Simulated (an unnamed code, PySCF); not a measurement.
# Timings for C3H11BBrN: r²SCAN, CCSD(T) and more

C3H11BBrN (SMILES CCC[BH-]([NH3+])Br) has 17 atoms, and is taken here as neutral and with spin multiplicity 1. A run at the CCSD(T)/def2-SVP level (157 basis functions) needed 14 s in the unnamed code, on 4 threads of an AMD EPYC 9R45 (Zen 5).

Neighbour distances include: B–Br 2.07 Å, C–C 1.53 Å, B–N 1.64 Å, B–C 1.60 Å. Single points, computed with the unnamed code. Hardware for each run: 4 threads of an AMD EPYC 9R45 (Zen 5).

| Method | Basis | Energy (hartree) | Correlation energy (hartree) | Wall time | Notes |
| --- | --- | --- | --- | --- | --- |
| MP2 | def2-TZVPP (357 functions) | −2772.85701 | −1.15750 | 3.9 s | 14 frozen orbitals |
| CCSD(T) | def2-SVP (157 functions) | −2772.21247 | −1.04551 | 14 s | 14 frozen orbitals |

No cost ratio is given, since the runs differ in settings.

Another geometry was used too. Neighbour distances include: B–Br 2.04 Å, C–C 1.52 to 1.53 Å, B–N 1.62 Å, B–C 1.60 Å. TDDFT calculation with polarisability, computed with PySCF 2.14.0 (with in-house routines). Settings: def2-SVPD (229 functions); density fitting; continuum solvent, water; B3LYP (6 singlets). Result: lowest singlet excitation 6.38 eV, HOMO–LUMO gap 7.22 eV.

Another geometry was used too. Neighbour distances include: B–Br 2.00 Å, C–C 1.52 to 1.53 Å, B–N 1.65 Å, B–C 1.62 Å. Single point, run with the unnamed code. Settings: def2-SVP (157 functions); no search from other starts. r²SCAN-D4 took 0.70 s on 4 threads of an AMD EPYC 9R45 (Zen 5). Result: energy −2774.17711 hartree.

The CCSD(T)/def2-SVP run was launched with `dft run input.yaml --threads 4 --pin off --max-ram 7830MiB --events-out events.jsonl --progress --plain --runs-dir runs`.

Times are wall-clock times, each measured once on a shared host, where other jobs can slow it. The times of the unnamed code are those of a development build of December 2026. Unless noted, its times include a search for a lower state from other starts. The results hold for the settings shown, and need not be converged.
